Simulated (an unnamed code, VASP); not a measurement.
Hf9Ta8N8O18 at 2 levels of theory: results, times and hardware

The system is an interface cell of composition Hf9Ta8N8O18. A relaxation of the atoms at the r²SCAN+rVV10 level (43 atoms, 9×9×1 k mesh) finished in 54 s in the unnamed code, on one NVIDIA H100 GPU and 4 threads of an AMD EPYC 7R13 (Zen 3).

Starting cell: 43 atoms, edges of 6.182, 6.182 and 25.770 Å, angles of 90°, 90° and 120°. Relaxation of the atoms, computed with the unnamed code. Settings: plane waves to 500 eV with PAW (an earlier set); a 9×9×1 k mesh; no spin polarisation. r²SCAN+rVV10 took 54 s on one NVIDIA H100 GPU and 4 threads of an AMD EPYC 7R13 (Zen 3). Result: gap 0.10 eV.

Another structure of this composition: 43 atoms, edges of 6.178, 6.178 and 24.805 Å, angles of 90°, 90° and 120°. Single point with forces and stress, computed with VASP 6.6.1. Settings: plane waves to 520 eV with PAW (Hf_pv, N, O, Ta_pv); a 4×4×1 k mesh; no spin polarisation; PBEsol. Result: no gap, largest force 0.145 eV/Å.

Each time is the wall time of a single run on a host shared with other jobs, which makes it rough. Other jobs may have used the GPU too. The unnamed code was a development build of December 2026, and later builds may differ in speed. Gaps lie between the cell's highest filled and lowest empty level on the k mesh. The results hold for the settings shown, and need not be converged.
